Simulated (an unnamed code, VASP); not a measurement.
# Sc3Ag at 2 levels of theory: results, times and hardware

The system is a crystal of composition Sc3Ag. A run at the r²SCAN level (4 atoms, 4×4×4 k mesh) needed 1.8 min in VASP, with 1 MPI rank on an AMD EPYC (Zen 5).

Starting cell: 4 atoms, space group Pm-3m, edges of 4.231 Å, angles of 90°, 18.93 Å³ per atom. Relaxation of cell and atoms, computed with the unnamed code. Settings: plane waves to 420 eV with PAW; a 4×4×4 k mesh; no spin polarisation; PBE. Result: relaxed volume 21.83 Å³/atom, no gap.

Another cell: 4 atoms, space group Pm-3m, edges of 4.312 Å, angles of 90°, 20.04 Å³ per atom. Single point with fields on a grid, computed with VASP 6.6.1. Settings: plane waves to 550 eV with PAW (Ag, Sc_sv); a 4×4×4 k mesh; no spin polarisation. r²SCAN took 1.8 min with 1 MPI rank on an AMD EPYC (Zen 5). Result: no gap, pressure 6.9 GPa.

The time of r²SCAN includes a first step with PBE, which took 22 s.

Each step of the r²SCAN run was launched with `mpirun -np 1 vasp_std > vasp.out`.

Each time is the wall time of a single run on a shared host, where other jobs can slow it. Results belong to these settings; their convergence is not shown here.
